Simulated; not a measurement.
# CH6BNOSi at 11 levels of theory: results, times and hardware

CH6BNOSi (SMILES N=C([SiH3])BO) has 11 atoms, and is taken here as neutral and with spin multiplicity 1. A run at the CCSD(T)/def2-TZVPP level (250 basis functions) finished in 97 s, on 4 threads of a virtual AMD Turin. Every run below took under five minutes.

Neighbour distances include: Si–C 1.90 Å, C–N 1.28 Å, B–O 1.35 Å, B–C 1.58 Å. Single points, run with an electronic-structure code. Each run used 4 threads of a virtual AMD Turin.

| Method | Basis | Energy (hartree) | Correlation energy (hartree) | HOMO–LUMO gap (eV) | Dipole (D) | Wall time | Notes |
| --- | --- | --- | --- | --- | --- | --- | --- |
| LDA | def2-TZVPP (250 functions) | −483.31446 | – | 2.52 | – | 1.7 s |  |
| revPBE-D4 | def2-TZVPP (250 functions) | −486.03832 | – | 2.73 | – | 2.2 s |  |
| B97M-V | def2-TZVPP (250 functions) | −486.04039 | – | 3.34 | – | 6.5 s |  |
| r²SCAN-D4 | def2-TZVPP (250 functions) | −485.99870 | – | 3.09 | 1.71 | 4.3 s | also forces |
| BHLYP-D4 | def2-TZVPP (250 functions) | −486.04093 | – | 7.61 | – | 3.6 s |  |
| HSE06-D4 | def2-TZVPP (250 functions) | −485.76950 | – | 4.32 | – | 4.0 s |  |
| PBE0-D4 | def2-TZVPP (250 functions) | −485.78697 | – | 5.11 | – | 3.3 s |  |
| PBE-QIDH | def2-TZVPP (250 functions) | −485.66578 | – | – | – | 6.0 s | 9 frozen orbitals |
| MP2 | def2-QZVPP (478 functions) | −485.29996 | −0.87985 | – | – | 23 s | 9 frozen orbitals |
| RPA@PBE | def2-TZVPP (250 functions) | −485.71011 | −1.36929 | – | – | 6.0 s | 9 frozen orbitals |
| CCSD(T) | def2-TZVPP (250 functions) | −485.30081 | −0.89883 | – | – | 97 s | 9 frozen orbitals |

With matching settings and hardware, PBE-QIDH/def2-TZVPP took about 3.6 times as long as LDA/def2-TZVPP, RPA@PBE/def2-TZVPP about 3.6 times and CCSD(T)/def2-TZVPP about 59 times. No ratio to LDA/def2-TZVPP is drawn for r²SCAN-D4/def2-TZVPP or MP2/def2-QZVPP, since the runs differ in settings.

Each time is the wall time of a single run on a shared host, where other jobs can slow it. The times of the program are those of a development build of December 2026. Unless noted, its times include a search for a lower state from other starts. The results hold for the settings shown, and need not be converged.
